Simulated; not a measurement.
# LiSiNH4S at 6 levels of theory: results, times and hardware

LiSiNH4S has 8 atoms, and is taken here as neutral and with spin multiplicity 1. A run at the CCSD(T)/def2-TZVPP level (190 basis functions) needed 54 s, on 2 threads of an Intel Xeon Platinum 8259CL (Cascade Lake). Every run below took under a minute.

Neighbour distances include: Si–S 2.06 Å, Si–N 1.85 Å, Li–S 2.24 Å, Li–Si 2.62 Å. No bond of normal length joins LiSiNH2S and H2, which come within 2.16 Å. Single points, run with an electronic-structure code. Settings: def2-TZVPP (190 functions). Each run used 2 threads of an Intel Xeon Platinum 8259CL (Cascade Lake).

| Method | Energy (hartree) | Correlation energy (hartree) | HOMO–LUMO gap (eV) | Wall time | Notes |
| --- | --- | --- | --- | --- | --- |
| PBE-D4 | −752.07497 | – | – | 3.2 s |  |
| r²SCAN-D4 | −752.39053 | – | – | 5.5 s |  |
| B3LYP-D4 | −752.54322 | – | – | 3.8 s |  |
| PBE0-D4 | −752.13845 | – | 4.34 | 4.6 s |  |
| ωB97M-V | −752.40671 | – | – | 12 s |  |
| CCSD(T) | −751.43812 | −0.63654 | – | 54 s | 11 frozen orbitals |

With matching settings and hardware, r²SCAN-D4 took about 1.7 times as long as PBE-D4, ωB97M-V about 3.6 times and CCSD(T) about 17 times.

The CCSD(T) run was launched with `dft run in.yaml --threads 2 --pin off --events-out ev --progress --plain --max-ram 4352MiB`.

Times are wall-clock times, each measured once on a host shared with other jobs, which makes it rough. The times of the program are those of a development build of December 2026. Unless noted, its times include a search for a lower state from other starts. Results belong to these settings; their convergence is not shown here.
